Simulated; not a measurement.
# The cost of calculations on WHS2OF

WHS2OF (SMILES [OH][W]([F])(=[S])=[S]) has 6 atoms, and is taken here as neutral and with spin multiplicity 1. A run at the CCSD(T)/def2-TZVPP level (216 basis functions) finished in 2.8 min, on 4 threads of an Arm Neoverse V1. Every run below took under five minutes.

Neighbour distances: W–S 2.12 Å, W–F 1.85 Å, W–O 1.86 Å, O–H 0.96 Å. Single points, run with an electronic-structure code. Settings: core potential. Each run used 4 threads of an Arm Neoverse V1.

| Method | Basis | Energy (hartree) | Correlation energy (hartree) | HOMO–LUMO gap (eV) | Dipole (D) | Wall time | Notes |
| --- | --- | --- | --- | --- | --- | --- | --- |
| LDA | def2-TZVPP (216 functions) | −1035.49066 | – | 2.86 | – | 1.4 s |  |
| revPBE-D4 | def2-TZVPP (216 functions) | −1039.37232 | – | 2.89 | – | 2.5 s |  |
| B97M-V | def2-TZVPP (216 functions) | −1039.21465 | – | 3.29 | – | 9.5 s |  |
| r²SCAN-D4 | def2-TZVPP (216 functions) | −1039.39495 | – | 3.18 | 2.73 | 6.0 s | also forces |
| HSE06-D4 | def2-TZVPP (216 functions) | −1038.99023 | – | 3.90 | – | 3.8 s |  |
| PBE0-D4 | def2-TZVPP (216 functions) | −1039.01208 | – | 4.66 | – | 3.3 s |  |
| r²SCANh-D4 | def2-TZVPP (216 functions) | −1039.34744 | – | 3.84 | – | 6.5 s |  |
| B2PLYP | def2-TZVPP (216 functions) | −1039.01406 | – | – | – | 6.0 s | 12 frozen orbitals |
| MP2 | def2-QZVPP (365 functions) | −1038.12519 | −1.48660 | – | – | 14 s | 12 frozen orbitals |
| RPA@PBE | def2-TZVPP (216 functions) | −1038.47727 | −1.95881 | – | – | 5.0 s | 12 frozen orbitals |
| CCSD(T) | def2-TZVPP (216 functions) | −1037.99329 | −1.38619 | – | – | 2.8 min | 12 frozen orbitals |

With matching settings and hardware, B2PLYP/def2-TZVPP took about 4.5 times as long as LDA/def2-TZVPP, RPA@PBE/def2-TZVPP about 3.7 times and CCSD(T)/def2-TZVPP about 130 times. No ratio to LDA/def2-TZVPP is drawn for r²SCAN-D4/def2-TZVPP or MP2/def2-QZVPP, since the runs differ in settings.

The CCSD(T)/def2-TZVPP run was launched with `dft run in.yaml --threads 4 --pin off --events-out ev --progress --plain --max-ram 10444MiB`.

Times are wall-clock times, each measured once on a shared host, where other jobs can slow it. The program was a development build of December 2026, and later builds may differ in speed. Unless noted, its times include a search for a lower state from other starts. The results hold for the settings shown, and need not be converged.
